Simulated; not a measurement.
# How long does r²SCAN take for CH4AlGeN?

CH4AlGeN has 8 atoms, and is taken here as neutral and with spin multiplicity 1. A run at the r²SCAN-D4/def2-SVP level (98 basis functions) finished in 2.9 s, on 2 threads of an Intel Xeon at 2.5 GHz (Skylake/Cascade Lake).

Neighbour distances include: Al–Ge 2.62 Å, Ge–N 2.08 Å, Al–N 1.96 Å, C–N 1.18 Å. Single points, computed with an electronic-structure code. Hardware for each run: 2 threads of an Intel Xeon at 2.5 GHz (Skylake/Cascade Lake).

| Method | Basis | Energy (hartree) | HOMO–LUMO gap (eV) | Wall time | Notes |
| --- | --- | --- | --- | --- | --- |
| r²SCAN-D4 | def2-SVP (98 functions) | −2414.12658 | 3.80 | 2.9 s | no search from other starts |
| HF | STO-3G (41 functions) | −2384.15296 | – | 0.62 s |  |

No ratio is drawn from the two times, since the runs differ in settings.

The r²SCAN-D4/def2-SVP run was launched with `dft run input.yaml --threads 2 --pin off --max-ram 4350MiB --events-out events.jsonl --progress --plain --runs-dir runs`.

Times are wall-clock times, each measured once on a host shared with other jobs, which makes it rough. The program was a development build of December 2026, and later builds may differ in speed. Unless noted, its times include a search for a lower state from other starts. The results hold for the settings shown, and need not be converged.
